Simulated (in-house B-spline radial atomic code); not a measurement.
[The picture that belongs here is missing.]

The uranium ion U⁵²⁺ in the configuration [Ar] 3d9 4s2 4p6 4d4 8s1 (3d3/2: 4, 3d5/2: 5, 4d3/2: 4). Level of theory: Dirac-Hartree-Fock, average of configuration, Fermi nucleus, basis-set limit. Computed with an in-house B-spline radial code.

The plot shows the electron density ρ(r) on a logarithmic scale.

Read the plot.

The density falls from 4.3×10⁶ electrons/bohr³ at the inner end (r = 0.00022 bohr) to 0.001 at r = 2.36 bohr, a common measure of the size of an atom or ion. The highest occupied orbital, 8s (⟨r⟩ = 1.48 bohr, −731.5 eV), is also the most diffuse and sets the fall-off far out: over the last part drawn ln ρ falls by 7.9 per bohr, against 2√(−2ε) = 15 for the pure exponential. The steps in the slope mark the shells; the radial density has its minima at 0.018, 0.076, 0.23, 0.76 and 1.2 bohr.

The run behind this took 0.76 s (wall time) on one thread (processor not recorded).
